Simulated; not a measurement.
# C2H3BeP: results and run times by method

C2H3BeP (SMILES [BeH][C]#CP) has 7 atoms, and is taken here as neutral and with spin multiplicity 1. A run at the CCSD(T)/def2-TZVPP level (165 basis functions) needed 40 s, on 2 threads of an Intel Xeon at 2.5 GHz (Skylake/Cascade Lake). Every run below took under a minute.

Neighbour distances include: C–P 1.77 Å, C–C 1.23 Å, Be–C 1.63 Å, P–H 1.42 Å. Single points, computed with an electronic-structure code. Each one ran with 2 threads of an Intel Xeon at 2.5 GHz (Skylake/Cascade Lake).
- PBE0 (def2-TZVPD, 166 functions; also forces): 9.6 s; energy −433.82453 hartree, HOMO–LUMO gap 5.86 eV, dipole 1.27 D
- CCSD(T) (def2-TZVPP, 165 functions; 7 frozen orbitals): 40 s; energy −433.42418 hartree, correlation energy −0.58256 hartree

No ratio is drawn from the two times, since the runs differ in settings.

Another geometry was used too. Neighbour distances include: C–P 1.77 Å, C–C 1.22 Å, Be–C 1.66 Å, P–H 1.40 Å. Single point, computed with an electronic-structure code. Settings: def2-SVP (70 functions); no search from other starts. r²SCAN-D4 took 3.6 s on 2 threads of an Intel Xeon at 2.5 GHz (Skylake/Cascade Lake). Result: energy −433.77136 hartree.

The CCSD(T)/def2-TZVPP run was launched with `dft run input.yaml --threads 2 --pin off --max-ram 4350MiB --events-out events.jsonl --progress --plain --runs-dir runs`.

Each time is the wall time of a single run on a shared host, where other jobs can slow it. The times of the program are those of a development build of December 2026. Unless noted, its times include a search for a lower state from other starts. Results belong to these settings; their convergence is not shown here.
